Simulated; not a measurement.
# How long does r²SCAN take for MoBr6?

MoBr6 has 7 atoms, and is taken here with a charge of +1 and with spin multiplicity 2. A geometry optimisation at the r²SCAN-D4/def2-SVP level (223 basis functions) finished in 7.5 min, on 4 threads of an Arm Neoverse V1. Every run below took under ten minutes.

Neighbour distances at the start: Mo–Br 2.47 Å. Geometry optimisation, computed with an electronic-structure code. Settings: def2-SVP (223 functions); unrestricted; no search from other starts; core potential. r²SCAN-D4 took 7.5 min on 4 threads of an Arm Neoverse V1. Result: energy −15511.13961 hartree.

The geometry is the same as at the start above. Single point, computed with an electronic-structure code. Settings: def2-SVP (223 functions); unrestricted; no search from other starts; core potential. PBE-D4 took 22 s on 4 threads of an Arm Neoverse V1. Result: energy −15508.88134 hartree.

The r²SCAN-D4 run was launched with `dft run in.yaml --threads 4 --pin off --events-out ev --progress --plain --max-ram 4787MiB`.

Times are wall-clock times, each measured once on a shared host, where other jobs can slow it. The program was a development build of December 2026, and later builds may differ in speed. The results hold for the settings shown, and need not be converged.
